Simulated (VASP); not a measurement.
# KNaHCl: results and run times by method

The system is a crystal of composition KNaHCl. A run at the r²SCAN level (4 atoms, 6×6×4 k mesh) finished in 2.6 min in VASP, with 1 MPI rank on an Intel Xeon. Every run below took under five minutes.

Cell: 4 atoms, space group P3m1, edges of 4.266, 4.266 and 6.750 Å, angles of 90°, 90° and 120°, 26.60 Å³ per atom. Single points with forces and stress, run with VASP 6.6.1. Settings: a 6×6×4 k mesh; no spin polarisation.
- PBE (plane waves to 500 eV with PAW (Cl, H, K_sv, Na_pv); also fields on a grid): 37 s with 1 MPI rank on an AMD EPYC (Zen 5); gap 3.27 eV, pressure 0.0 GPa, largest force 0.004 eV/Å
- r²SCAN (plane waves to 550 eV with PAW (Cl, H, K_sv, Na_pv)): 2.6 min with 1 MPI rank on an Intel Xeon; gap 3.75 eV, pressure −0.6 GPa, largest force 0.084 eV/Å

No cost ratio is given, since the runs differ in hardware and settings. The time of r²SCAN includes a first step with PBE, which took 34 s.

Each step of the r²SCAN run was launched with `mpirun -np 1 vasp_std > vasp.out`.

Times are wall-clock times, each measured once on a host shared with other jobs, which makes it rough. Gaps are read on the k mesh, which can miss the band edges. Results belong to these settings; their convergence is not shown here.
